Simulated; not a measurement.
The cost of calculations on CH5BFGaO

CH5BFGaO (SMILES CO[B](F)[GaH2]) has 10 atoms, and is taken here as neutral and with spin multiplicity 1. A run at the CCSD(T)/def2-TZVPP level (242 basis functions) took 4.0 min, on 4 threads of an Arm Neoverse V1. Every run below took under five minutes.

Neighbour distances include: Ga–B 2.10 Å, C–O 1.42 Å, B–F 1.34 Å, B–O 1.34 Å. Single points, run with an electronic-structure code. Each one ran with 4 threads of an Arm Neoverse V1.

Method        Basis                       Energy (hartree)  Correlation energy (hartree)  HOMO–LUMO gap (eV)  Dipole (D)  Wall time  Notes
LDA           def2-TZVPP (242 functions)  −2161.18715       –                             3.79                –           1.4 s
revPBE-D4     def2-TZVPP (242 functions)  −2165.85448       –                             4.02                –           2.2 s
B97M-V        def2-TZVPP (242 functions)  −2165.64422       –                             4.36                –           11 s
r²SCAN-D4     def2-TZVPP (242 functions)  −2165.92726       –                             4.50                2.00        5.5 s      also forces
CAM-B3LYP-D4  def2-TZVPP (242 functions)  −2166.10022       –                             8.23                –           3.9 s
HSE06-D4      def2-TZVPP (242 functions)  −2165.53432       –                             5.22                –           3.5 s
PBE0-D4       def2-TZVPP (242 functions)  −2165.54703       –                             5.99                –           3.3 s
PBE-QIDH      def2-TZVPP (242 functions)  −2165.17320       –                             –                   –           6.5 s      13 frozen orbitals
MP2           def2-QZVPP (467 functions)  −2164.53466       −1.28946                      –                   –           26 s       13 frozen orbitals
RPA@PBE       def2-TZVPP (242 functions)  −2164.67512       −1.55834                      –                   –           6.0 s      13 frozen orbitals
CCSD(T)       def2-TZVPP (242 functions)  −2164.23652       −1.04295                      –                   –           4.0 min    13 frozen orbitals

With matching settings and hardware, PBE-QIDH/def2-TZVPP took about 4.8 times as long as LDA/def2-TZVPP, RPA@PBE/def2-TZVPP about 4.5 times and CCSD(T)/def2-TZVPP about 180 times. No ratio to LDA/def2-TZVPP is drawn for r²SCAN-D4/def2-TZVPP or MP2/def2-QZVPP, since the runs differ in settings.

The CCSD(T)/def2-TZVPP run was launched with:
    dft run in.yaml --threads 4 --pin off --events-out ev --progress --plain --max-ram 10444MiB

Times are wall-clock times, each measured once on a host shared with other jobs, which makes it rough. The program was a development build of December 2026, and later builds may differ in speed. Unless noted, its times include a search for a lower state from other starts. Results belong to these settings; their convergence is not shown here.
